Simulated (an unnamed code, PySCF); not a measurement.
# How long does CCSD(T) take for AgSi2NH6?

AgSi2NH6 has 10 atoms, and is taken here as neutral and with spin multiplicity 1. A run at the CCSD(T)/def2-TZVPP level (255 basis functions) finished in 66 s in the unnamed code, on 4 threads of an Intel Xeon 6975P-C (Granite Rapids). Every run below took under ten minutes.

Neighbour distances: Ag–Si 3.18 Å, Ag–N 2.05 Å, Si–N 1.70 Å, Si–H 1.49 to 1.50 Å. Single points, computed with the unnamed code. Each one ran with 4 threads of an Intel Xeon 6975P-C (Granite Rapids).

| Method | Basis | Energy (hartree) | Correlation energy (hartree) | HOMO–LUMO gap (eV) | Dipole (D) | Wall time | Notes |
| --- | --- | --- | --- | --- | --- | --- | --- |
| LDA | def2-TZVPP (255 functions) | −781.31640 | – | 1.42 | – | 1.0 s | core potential |
| BLYP-D4 | def2-TZVPP (255 functions) | −784.35032 | – | 1.42 | – | 1.6 s | core potential |
| B97M-V | def2-TZVPP (255 functions) | −784.22868 | – | 1.90 | – | 4.3 s | core potential |
| r²SCAN-D4 | def2-TZVPP (255 functions) | −784.35894 | – | 1.97 | 4.75 | 2.5 s | core potential; also forces |
| BHLYP-D4 | def2-TZVPP (255 functions) | −784.28057 | – | 5.30 | – | 2.0 s | core potential |
| HSE06-D4 | def2-TZVPP (255 functions) | −784.06221 | – | 2.76 | – | 2.0 s | core potential |
| PBE0-D4 | def2-TZVPP (255 functions) | −784.08004 | – | 3.52 | – | 1.9 s | core potential |
| B2PLYP | def2-TZVPP (255 functions) | −784.02228 | – | – | – | 3.4 s | 11 frozen orbitals; core potential |
| MP2 | def2-QZVPP (465 functions) | −783.27600 | −1.25663 | – | – | 12 s | 11 frozen orbitals; core potential |
| RPA@PBE | def2-TZVPP (255 functions) | −783.66142 | −1.74074 | – | – | 3.3 s | 11 frozen orbitals; core potential |
| CCSD(T) | def2-TZVPP (255 functions) | −783.18422 | −1.18878 | – | – | 66 s | 11 frozen orbitals; core potential |
| CCSDT | STO-3G (56 functions) | −5775.24798 | −0.27043 | – | – | 6.0 s | 25 frozen orbitals; no search from other starts |

On like hardware and at like settings, B2PLYP/def2-TZVPP took about 3.4 times as long as LDA/def2-TZVPP, RPA@PBE/def2-TZVPP about 3.3 times and CCSD(T)/def2-TZVPP about 66 times. No ratio to LDA/def2-TZVPP is drawn for r²SCAN-D4/def2-TZVPP, MP2/def2-QZVPP or CCSDT/STO-3G, since the runs differ in settings.

Neighbour distances: Ag–Si 3.18 Å, Ag–N 2.05 Å, Si–N 1.70 Å, Si–H 1.49 to 1.50 Å. Single points with forces, run with PySCF 2.14.0. Settings: def2-TZVP (181 functions); core potential. Each run used 1 thread of an Intel Xeon at 2.7 GHz.

| Method | Energy (hartree) | HOMO–LUMO gap (eV) | Dipole (D) |
| --- | --- | --- | --- |
| TPSS | −784.40342 | 1.75 | 4.67 |
| B3LYP | −784.49321 | 2.96 | 4.87 |

The CCSD(T)/def2-TZVPP run was launched with `dft run in.yaml --threads 4 --pin off --events-out ev --progress --plain --max-ram 10444MiB`.

Times are wall-clock times, each measured once on a host shared with other jobs, which makes it rough. The times of the unnamed code are those of a development build of December 2026. Unless noted, its times include a search for a lower state from other starts. The results hold for the settings shown, and need not be converged.
